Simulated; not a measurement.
# Timings for C21H21BrS: PBE, PBE0 and more

C21H21BrS (SMILES Cc1ccc([S+](c2ccc(C)cc2)c2ccc(C)cc2)cc1.[Br-]) has 44 atoms, and is taken here as neutral and with spin multiplicity 3, which need not be its ground state. A run at the PBE0-D4/def2-TZVP level (862 basis functions) needed 42 s, on one NVIDIA H100 GPU and 2 threads of an AMD EPYC 7R13 (Zen 3).

Neighbour distances: C–S 1.80 to 1.86 Å, C–C 1.40 to 1.51 Å, C–H 1.10 to 1.11 Å. No bond of normal length joins C21H21S and Br, which come within 2.43 Å. Single points, run with an electronic-structure code. Settings: def2-TZVP (862 functions); no search from other starts; density fitting. Each one ran with one NVIDIA H100 GPU and 2 threads of an AMD EPYC 7R13 (Zen 3).
- PBE-D4 (unrestricted; started from an earlier run): 15 s; energy −3783.82704 hartree
- B3LYP5 (restricted open-shell): 17 s; energy −3784.67916 hartree
- PBE0-D4 (unrestricted): 42 s; energy −3784.00733 hartree

No ratio to PBE-D4 is drawn for B3LYP5 or PBE0-D4, since the runs differ in settings.

The PBE0-D4 run was launched with `dft run in.yaml --threads 2 --pin off --events-out ev --progress --plain --max-ram 32768MiB --backend cuda --devices 0, --max-vram 18GiB`.

Each time is the wall time of a single run on a host shared with other jobs, which makes it rough. Other jobs may have used the GPU too. The times of the program are those of a development build of December 2026. Results belong to these settings; their convergence is not shown here.
